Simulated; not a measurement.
# SiAsH5O at 2 levels of theory: results, times and hardware

SiAsH5O has 8 atoms, and is taken here with a charge of −1 and with spin multiplicity 2. A run at the B97/def2-mTZVPP level (112 basis functions) took 13 s, on 2 threads of an Arm Neoverse V1.

Neighbour distances include: Si–As 2.37 Å, As–O 1.81 Å, As–H 1.53 Å, Si–H 1.48 to 1.49 Å. Single point with forces, computed with an electronic-structure code. Settings: def2-mTZVPP (112 functions); unrestricted. B97 took 13 s on 2 threads of an Arm Neoverse V1. Result: energy −2603.41250 hartree.

Another geometry was used too. Neighbour distances include: Si–As 2.33 Å, As–O 1.71 Å, As–H 1.56 Å, Si–H 1.52 to 1.57 Å. The geometry need not be a minimum. Single point with forces, computed with an electronic-structure code. Settings: def2-TZVPD (182 functions); unrestricted. PBEsol-D4 took 25 s on 2 threads of an Arm Neoverse V1. Result: energy −2600.68244 hartree.

The B97/def2-mTZVPP run was launched with `dft run in.yaml --threads 2 --pin off --events-out ev --progress --plain --max-ram 4352MiB`.

Each time is the wall time of a single run on a host shared with other jobs, which makes it rough. The times of the program are those of a development build of December 2026. Unless noted, its times include a search for a lower state from other starts. The results hold for the settings shown, and need not be converged.
